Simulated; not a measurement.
# Timings for Nb7: PBE, RPA@PBE and more

Nb7 has 7 atoms, and is taken here with a charge of +1 and with spin multiplicity 1. A run at the RPA@PBE/def2-TZVP level (280 basis functions) finished in 37 s, on 4 threads of an Arm Neoverse V1, building on an earlier run. Every run below took under five minutes.

Neighbour distances: Nb–Nb 2.47 to 4.05 Å. Single points, run with an electronic-structure code. Settings: no search from other starts. Hardware for each run: 4 threads of an Arm Neoverse V1.

| Method | Basis | Energy (hartree) | Correlation energy (hartree) | HOMO–LUMO gap (eV) | Wall time | Notes |
| --- | --- | --- | --- | --- | --- | --- |
| BLYP-D4 | def2-TZVP (280 functions) | −398.49432 | – | 0.40 | 14 s | core potential; started from an earlier run |
| PBE-D4 | def2-TZVP (280 functions) | −398.86806 | – | 0.40 | 13 s | core potential; started from an earlier run; also forces |
| r²SCAN-D4 | def2-TZVP (280 functions) | −398.81612 | – | 0.56 | 25 s | core potential; started from an earlier run |
| HF | STO-3G (189 functions) | −26011.78120 | – | 6.54 | 36 s |  |
| CAM-B3LYP-D4 | def2-TZVP (280 functions) | −398.06729 | – | 3.65 | 37 s | core potential; started from an earlier run |
| PBE0-D4 | def2-TZVP (280 functions) | −398.49178 | – | 1.78 | 20 s | core potential; started from an earlier run |
| B2PLYP | def2-TZVP (280 functions) | −398.09296 | – | – | 39 s | no frozen orbitals; core potential; started from an earlier run |
| MP2 | def2-TZVP (280 functions) | −397.45919 | −3.58589 | – | 1.7 min | no frozen orbitals; core potential; started from an earlier run |
| RPA@PBE | def2-TZVP (280 functions) | −397.79389 | −4.07774 | – | 37 s | no frozen orbitals; core potential; started from an earlier run |

No ratio to PBE-D4/def2-TZVP is drawn for the higher levels, since the runs differ in settings.

The RPA@PBE/def2-TZVP run was launched with `dft run in.yaml --threads 4 --pin off --events-out ev --progress --plain --max-ram 4787MiB`.

Times are wall-clock times, each measured once on a shared host, where other jobs can slow it. The program was a development build of December 2026, and later builds may differ in speed. Results belong to these settings; their convergence is not shown here.
